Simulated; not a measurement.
# The cost of calculations on GeSiN

GeSiN has 3 atoms, and is taken here as neutral and with spin multiplicity 6, which need not be its ground state. A run at the CCSD(T)/cc-pVDZ level (59 basis functions) took 71 s, on 1 thread of an Arm Neoverse V1.

Neighbour distances: Ge–Si 2.32 Å, Si–N 1.66 Å. Single points, run with an electronic-structure code. Each run used 1 thread of an Arm Neoverse V1.

| Method | Basis | Energy (hartree) | Correlation energy (hartree) | Wall time | Notes |
| --- | --- | --- | --- | --- | --- |
| BLYP | cc-pVDZ (59 functions) | −2420.97388 | – | 21 s | unrestricted |
| PBE | cc-pVDZ (59 functions) | −2420.40159 | – | 16 s | unrestricted |
| r²SCAN | cc-pVDZ (59 functions) | −2420.85299 | – | 83 s | unrestricted |
| HF | cc-pVDZ (59 functions) | −2418.50602 | – | 11 s | unrestricted |
| B3LYP | cc-pVDZ (59 functions) | −2420.97459 | – | 38 s | unrestricted |
| HSE06 | cc-pVDZ (59 functions) | −2420.46542 | – | 51 s | unrestricted |
| PBE0 | cc-pVDZ (59 functions) | −2420.47309 | – | 30 s | unrestricted |
| B2PLYP | cc-pVDZ (59 functions) | −2420.31756 | – | 28 s | 20 frozen orbitals; unrestricted |
| MP2 | STO-3G (32 functions) | −2390.86237 | −0.04000 | 0.36 s | 20 frozen orbitals; unrestricted; no search from other starts |
| RPA@PBE | cc-pVDZ (59 functions) | −2418.88869 | −0.47991 | 22 s | 20 frozen orbitals; unrestricted |
| CCSD(T) | cc-pVDZ (59 functions) | −2418.76144 | −0.31413 | 71 s | 20 frozen orbitals; restricted open-shell |

No ratio to PBE/cc-pVDZ is drawn for the higher levels, because of different settings or searches for a lower state. The T1 diagnostic reaches 0.069, so coupled cluster is less dependable here than usual.

The CCSD(T)/cc-pVDZ run was launched with `dft run in.yaml --threads 1 --pin off --events-out ev --progress --plain --max-ram 2393MiB`.

Each time is the wall time of a single run on a host shared with other jobs, which makes it rough. The program was a development build of December 2026, and later builds may differ in speed. Unless noted, its times include a search for a lower state from other starts. The results hold for the settings shown, and need not be converged.
